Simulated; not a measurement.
# C6H9B at 3 levels of theory: results, times and hardware

C6H9B (SMILES BC1CCC1C#C) has 16 atoms, and is taken here as neutral and with spin multiplicity 1. A run at the CCSD(T)/def2-SVP level (143 basis functions) took 66 s, on 2 threads of an Intel Xeon at 2.5 GHz (Skylake/Cascade Lake). Every run below took under five minutes.

Neighbour distances: C–C 1.21 to 1.58 Å, B–C 1.56 Å, C–H 1.07 to 1.10 Å, B–H 1.21 Å. Single points, run with an electronic-structure code. Hardware for each run: 2 threads of an Intel Xeon at 2.5 GHz (Skylake/Cascade Lake).

| Method | Basis | Energy (hartree) | Correlation energy (hartree) | Wall time | Notes |
| --- | --- | --- | --- | --- | --- |
| MP2 | def2-TZVPP (343 functions) | −258.17819 | −1.07541 | 38 s | 7 frozen orbitals |
| CCSD(T) | def2-SVP (143 functions) | −257.81309 | −0.98956 | 66 s | 7 frozen orbitals |

No ratio is drawn from the two times, since the runs differ in settings.

Another geometry was used too. Neighbour distances: C–C 1.20 to 1.57 Å, B–C 1.56 Å, C–H 1.05 to 1.09 Å, B–H 1.17 Å. Single point, run with an electronic-structure code. Settings: def2-SVP (143 functions); no search from other starts. r²SCAN-D4 took 5.4 s on 2 threads of an Intel Xeon at 2.5 GHz (Skylake/Cascade Lake). Result: energy −258.41530 hartree, HOMO–LUMO gap 4.49 eV.

The CCSD(T)/def2-SVP run was launched with `dft run input.yaml --threads 2 --pin off --max-ram 5220MiB --events-out events.jsonl --progress --plain --runs-dir runs`.

Times are wall-clock times, each measured once on a shared host, where other jobs can slow it. The times of the program are those of a development build of December 2026. Unless noted, its times include a search for a lower state from other starts. Results belong to these settings; their convergence is not shown here.
